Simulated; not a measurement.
# RbNbO2 at 2 levels of theory: results, times and hardware

The system is a crystal of composition RbNbO2. A run at the r²SCAN level (8 atoms, 10×10×8 k mesh) took 1.8 min, on 1 thread of an Intel Xeon at 2.7 GHz. Every run below took under ten minutes.

Cell: 8 atoms, space group Cmcm, edges of 13.074, 13.074 and 4.161 Å, angles of 90°, 90° and 165.7°, 21.90 Å³ per atom. Single points with forces and stress, computed with an electronic-structure code. Settings: a 10×10×8 k mesh; no spin polarisation. Each one ran with 1 thread of an Intel Xeon at 2.7 GHz.
- PBE (plane waves to 420 eV with PAW; also bands on a path, DOS, Bader charges, populations and fields on a grid): 5.0 min; no gap, pressure 0.0 GPa, largest force 0.003 eV/Å
- r²SCAN (plane waves to 500 eV with PAW): 1.8 min; no gap, pressure −1.7 GPa, largest force 0.429 eV/Å

No cost ratio is given, since the runs differ in settings.

The r²SCAN run was launched with `dft run input.yaml --threads 1 --pin off --max-ram 2560MiB --backend cpu --events-out ev --progress --plain --runs-dir out`.

Each time is the wall time of a single run on a host shared with other jobs, which makes it rough. The program was a development build of December 2026, and later builds may differ in speed. Results belong to these settings; their convergence is not shown here.
